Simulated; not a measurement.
# The cost of calculations on C4H10OS

C4H10OS (SMILES COCCCS) has 16 atoms, and is taken here as neutral and with spin multiplicity 1. A run at the CCSD(T)/def2-SVP level (138 basis functions) needed 43 s, on 2 threads of an Arm Neoverse V2. Every run below took under a minute.

Neighbour distances include: C–S 1.84 Å, C–O 1.40 to 1.41 Å, C–C 1.52 to 1.53 Å, S–H 1.35 Å. Single points, run with an electronic-structure code. Each run used 2 threads of an Arm Neoverse V2.

| Method | Basis | Energy (hartree) | Correlation energy (hartree) | Wall time | Notes |
| --- | --- | --- | --- | --- | --- |
| MP2 | def2-TZVPP (337 functions) | −630.88822 | −1.11604 | 15 s | 10 frozen orbitals |
| CCSD(T) | def2-SVP (138 functions) | −630.36478 | −0.99334 | 43 s | 10 frozen orbitals |

No ratio is drawn from the two times, since the runs differ in settings.

Another geometry was used too. Neighbour distances include: C–S 1.83 Å, C–O 1.40 to 1.41 Å, C–C 1.52 to 1.53 Å, S–H 1.33 Å. Single point, run with an electronic-structure code. Settings: def2-SVP (138 functions); no search from other starts. r²SCAN-D4 took 3.3 s on 2 threads of an Arm Neoverse V2. Result: energy −631.37933 hartree, HOMO–LUMO gap 6.15 eV.

The CCSD(T)/def2-SVP run was launched with `dft run input.yaml --threads 2 --pin off --max-ram 5220MiB --events-out events.jsonl --progress --plain --runs-dir runs`.

Each time is the wall time of a single run on a shared host, where other jobs can slow it. The times of the program are those of a development build of December 2026. Unless noted, its times include a search for a lower state from other starts. Results belong to these settings; their convergence is not shown here.
